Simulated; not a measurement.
# LuIn2: results and run times by method

The system is a crystal of composition LuIn2. A relaxation of cell and atoms at the r²SCAN level (6 atoms, 8×8×8 k mesh) finished in 2.6 min, on 4 threads of an Arm Neoverse V1.

Starting cell: 6 atoms, space group Cmmm, edges of 7.350, 7.350 and 4.551 Å, angles of 90°, 90° and 144°, 24.10 Å³ per atom. Relaxations of cell and atoms, computed with an electronic-structure code. Settings: no spin polarisation.
- PBE (plane waves to 420 eV with PAW; 10×10×8 mesh): 17 min on 1 thread of an Intel Xeon at 2.5 GHz (Skylake/Cascade Lake); relaxed volume 24.79 Å³/atom, no gap
- r²SCAN (plane waves to 500 eV with PAW; 8×8×8 mesh): 2.6 min on 4 threads of an Arm Neoverse V1; relaxed volume 24.06 Å³/atom, no gap

No cost ratio is given, since the runs differ in hardware and settings.

The r²SCAN run was launched with `dft run input.yaml --threads 4 --pin off --max-ram 10240MiB --backend cpu --events-out ev --progress --plain --runs-dir out`.

Each time is the wall time of a single run on a shared host, where other jobs can slow it. The times of the program are those of a development build of December 2026. The results hold for the settings shown, and need not be converged.
